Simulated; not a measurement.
# The cost of calculations on C2H3Be

C2H3Be (SMILES [BeH][C]=C) has 6 atoms, and is taken here as neutral and with spin multiplicity 2. A run at the CCSD(T)/def2-TZVP level (99 basis functions) finished in 18 s, on 1 thread of an Arm Neoverse V2. Every run below took under a minute.

Neighbour distances: C–C 1.31 Å, Be–C 1.63 Å, C–H 1.10 Å, Be–H 1.33 Å. Single points, computed with an electronic-structure code. Settings: unrestricted. Hardware for each run: 1 thread of an Arm Neoverse V2.

| Method | Basis | Energy (hartree) | Correlation energy (hartree) | Dipole (D) | Wall time | Notes |
| --- | --- | --- | --- | --- | --- | --- |
| PBE0 | def2-TZVPD (123 functions) | −92.56221 | – | 1.49 | 4.5 s | also forces |
| CCSD(T) | def2-TZVP (99 functions) | −92.47559 | −0.40006 | – | 18 s | 2 frozen orbitals |

No ratio is drawn from the two times, since the runs differ in settings. ⟨S²⟩ of the unrestricted determinant reaches 0.95, against 0.75 for a pure spin state.

Another geometry was used too. Neighbour distances: C–C 1.30 Å, Be–C 1.64 Å, C–H 1.09 Å, Be–H 1.28 Å. Single point, run with an electronic-structure code. Settings: def2-SVP (52 functions); unrestricted; no search from other starts. r²SCAN-D4 took 1.9 s on 1 thread of an Arm Neoverse V2. Result: energy −92.52623 hartree.

The CCSD(T)/def2-TZVP run was launched with `dft run input.yaml --threads 1 --pin off --max-ram 2610MiB --events-out events.jsonl --progress --plain --runs-dir runs`.

Times are wall-clock times, each measured once on a host shared with other jobs, which makes it rough. The times of the program are those of a development build of December 2026. Unless noted, its times include a search for a lower state from other starts. The results hold for the settings shown, and need not be converged.
